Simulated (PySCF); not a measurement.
# What CAM-B3LYP and PBE0 cost for C6H14AlP

C6H14AlP (SMILES [AlH3-][P+]12CCC(CC1)C2) has 22 atoms, and is taken here as neutral and with spin multiplicity 1. An NMR calculation at the PBE0/pcSseg-1 level (220 basis functions) took 50 s in PySCF, on 1 thread of an Arm Neoverse V1.

Neighbour distances include: Al–P 2.47 Å, C–P 1.84 to 1.85 Å, C–C 1.53 to 1.55 Å, Al–H 1.61 Å. NMR calculations, computed with PySCF 2.14.0 (with in-house routines). Settings: pcSseg-1 (220 functions); density fitting. Hardware for each run: 1 thread of an Arm Neoverse V1.
- CAM-B3LYP: 85 s; mean C shielding 151.9 ppm, mean H shielding 29.35 ppm, HOMO–LUMO gap 9.94 eV
- PBE0 (continuum solvent, chloroform): 50 s; mean C shielding 153.6 ppm, mean H shielding 29.20 ppm, HOMO–LUMO gap 8.23 eV

No cost ratio is given, since the runs differ in settings.

Times are wall-clock times, each measured once on a host shared with other jobs, which makes it rough. Results belong to these settings; their convergence is not shown here.
